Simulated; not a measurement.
# What HF and r²SCAN cost for CH2AlKSi

CH2AlKSi has 6 atoms, and is taken here as neutral and with spin multiplicity 1. A run at the r²SCAN-D4/def2-SVP level (84 basis functions) finished in 0.98 s, on 2 threads of an Intel Xeon Platinum 8581C (Emerald Rapids). Every run below took under ten seconds.

Neighbour distances include: K–Al 3.00 Å, K–C 2.98 Å, Si–C 1.72 Å, Al–C 1.98 Å. Single points, run with an electronic-structure code. Hardware for each run: 2 threads of an Intel Xeon Platinum 8581C (Emerald Rapids).
- r²SCAN-D4 (def2-SVP, 84 functions; no search from other starts): 0.98 s; energy −1170.60948 hartree
- HF (STO-3G, 38 functions): 0.14 s; energy −1155.94959 hartree

No cost ratio is given, since the runs differ in settings.

The r²SCAN-D4/def2-SVP run was launched with `dft run input.yaml --threads 2 --pin off --max-ram 4350MiB --events-out events.jsonl --progress --plain --runs-dir runs`.

Times are wall-clock times, each measured once on a host shared with other jobs, which makes it rough. The times of the program are those of a development build of December 2026. Unless noted, its times include a search for a lower state from other starts. Results belong to these settings; their convergence is not shown here.
